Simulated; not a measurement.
# How long does HSE06 take for LiGeSbTe3?

The system is a crystal of composition LiGeSbTe3. A run at the HSE06 level (6 atoms, 6×6×2 k mesh) needed 3.5 min, on 4 threads of an Arm Neoverse V1. Every run below took under five minutes.

Cell: 6 atoms, space group P3m1, edges of 4.248, 4.248 and 10.607 Å, angles of 90°, 90° and 120°, 27.63 Å³ per atom. Single points with forces, stress and bands on a path, computed with an electronic-structure code. Settings: no spin polarisation. Each run used 4 threads of an Arm Neoverse V1.
- PBE (plane waves to 420 eV with PAW; 12×12×4 mesh): 30 s; gap 0.78 eV, pressure 1.4 GPa, largest force 0.152 eV/Å
- r²SCAN (plane waves to 500 eV with PAW; 12×12×4 mesh): 37 s; gap 0.94 eV, pressure 0.8 GPa, largest force 0.038 eV/Å
- HSE06 (plane waves to 420 eV with PAW; 6×6×2 mesh): 3.5 min; gap 1.15 eV, pressure 0.0 GPa, largest force 0.114 eV/Å
- PBE0 (plane waves to 420 eV with PAW; 6×6×2 mesh): 3.6 min; gap 1.68 eV, pressure 0.0 GPa, largest force 0.158 eV/Å

No ratio to PBE is drawn for r²SCAN, HSE06 or PBE0, since the runs differ in settings.

Starting cell: 6 atoms, space group P3m1, edges of 4.218, 4.218 and 10.407 Å, angles of 90°, 90° and 120°, 26.73 Å³ per atom. Relaxations of cell and atoms, run with an electronic-structure code. Settings: a 6×6×2 k mesh; no spin polarisation. Hardware for each run: 4 threads of an Arm Neoverse V1.
- PBE-D4 (plane waves to 420 eV with PAW; also fields on a grid): 16 s; relaxed volume 26.89 Å³/atom, gap 0.71 eV
- r²SCAN+rVV10 (plane waves to 500 eV with PAW): 90 s; relaxed volume 27.63 Å³/atom, gap 0.93 eV

No cost ratio is given, since the runs differ in settings.

The HSE06 run was launched with `dft run input.yaml --threads 4 --pin off --max-ram 5529MiB --backend cpu --events-out ev --progress --plain --runs-dir out`.

Times are wall-clock times, each measured once on a host shared with other jobs, which makes it rough. The times of the program are those of a development build of December 2026. Gaps are read on the k mesh, which can miss the band edges. Results belong to these settings; their convergence is not shown here.
